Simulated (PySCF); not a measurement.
# The cost of calculations on C7H12O

C7H12O (SMILES C=COC(=C)CCC) has 20 atoms, and is taken here as neutral and with spin multiplicity 1. An NMR calculation at the PBE0/pcSseg-1 level (196 basis functions) finished in 30 s in PySCF, on 1 thread of an Intel Xeon Platinum 8375C (Ice Lake).

Neighbour distances: C–O 1.36 to 1.37 Å, C–C 1.32 to 1.53 Å, C–H 1.07 to 1.09 Å. NMR calculations, computed with PySCF 2.14.0 (with in-house routines). Settings: pcSseg-1 (196 functions); density fitting.

| Method | Mean C shielding (ppm) | Mean H shielding (ppm) | HOMO–LUMO gap (eV) | Wall time | Hardware | Notes |
| --- | --- | --- | --- | --- | --- | --- |
| BLYP | 91.7 | 28.93 | 4.54 | 44 s | 1 thread, Arm Neoverse V1 |  |
| PBE0 | 100.8 | 28.81 | 6.71 | 30 s | 1 thread, Intel Xeon Platinum 8375C (Ice Lake) | also field gradients |

No ratio is drawn from the two times, since the runs differ in hardware and settings.

Each time is the wall time of a single run on a shared host, where other jobs can slow it. Results belong to these settings; their convergence is not shown here.
